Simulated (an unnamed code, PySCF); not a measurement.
# Si2NH6F5: results and run times by method

Si2NH6F5 has 14 atoms, and is taken here as neutral and with spin multiplicity 1. A run at the CCSD(T)/def2-SVP level (150 basis functions) needed 2.2 min in PySCF, on 4 threads of an Intel Xeon 6975P-C (Granite Rapids).

Neighbour distances include: Si–F 1.61 to 1.72 Å, Si–N 1.84 to 1.90 Å, Si–H 1.48 to 1.49 Å, F–H 0.95 Å. No bond of normal length joins Si2NH5F4 and HF, which come within 1.55 Å. The geometry comes from a search for a transition state. Single points, computed with PySCF 2.14.0. Settings: density fitting. Each run used 4 threads of an Intel Xeon 6975P-C (Granite Rapids).

| Method | Basis | Energy (hartree) | Correlation energy (hartree) | HOMO–LUMO gap (eV) | Dipole (D) | Wall time | Notes |
| --- | --- | --- | --- | --- | --- | --- | --- |
| PBE-D4 | def2-TZVPP (354 functions) | −1136.29815 | – | 6.75 | 4.78 | 16 s |  |
| SVWN5 | def2-TZVPP (354 functions) | −1131.21103 | – | 6.77 | 4.83 | 13 s |  |
| r²SCAN-D4 | def2-TZVPP (354 functions) | −1136.86055 | – | 7.67 | 4.88 | 30 s |  |
| B3LYP-D4 | def2-TZVPP (354 functions) | −1137.20246 | – | 9.12 | 4.95 | 14 s |  |
| PBE0-D4 | def2-TZVPP (354 functions) | −1136.35884 | – | 9.60 | 4.97 | 14 s |  |
| ωB97M-V | def2-TZVPP (354 functions) | −1136.95671 | – | 13.60 | 4.94 | 66 s |  |
| B2PLYP | def2-TZVPP (354 functions) | −1136.59879 | – | – | – | 17 s | 16 frozen orbitals |
| MP2 | def2-TZVPP (354 functions) | −1135.32746 | −1.75334 | – | – | 5.4 s | 16 frozen orbitals |
| CCSD(T) | def2-SVP (150 functions) | −1134.04029 | −1.39401 | – | – | 2.2 min | 16 frozen orbitals |

With matching settings and hardware, ωB97M-V/def2-TZVPP took about 4.2 times as long as PBE-D4/def2-TZVPP, B2PLYP/def2-TZVPP about 1.1 times and MP2/def2-TZVPP about 0.35 times. A ratio under one can come from fewer iterations or a quieter host. No ratio to PBE-D4/def2-TZVPP is drawn for CCSD(T)/def2-SVP, since the runs differ in settings.

Another geometry was used too. Neighbour distances include: Si–F 1.60 to 2.06 Å, Si–N 1.78 to 1.81 Å, Si–H 1.48 to 1.49 Å, F–H 1.02 to 1.08 Å. No bond of normal length joins Si2NH5F4 and HF, which come within 1.32 Å. The geometry comes from a search for a transition state. Single points, computed with the unnamed code. Settings: def2-TZVPP. Each one ran with 8 threads of an Intel Xeon 6975P-C (Granite Rapids).

| Method | Energy (hartree) | Dipole (D) | Notes |
| --- | --- | --- | --- |
| PBE-D4 | −1136.27574 | 3.56 | also forces |
| r²SCAN-D4 | −1136.83546 | 3.64 | also forces |
| ωB97M-V | −1136.92773 | 3.68 | also forces |
| PBE-QIDH | −1136.10127 | – |  |
| MP2 | −1135.30045 | – |  |
| CCSD(T) | −1135.38182 | – |  |

The CCSD(T)/def2-SVP run was launched with `python input.py`.

Each time is the wall time of a single run on a host shared with other jobs, which makes it rough. Results belong to these settings; their convergence is not shown here.
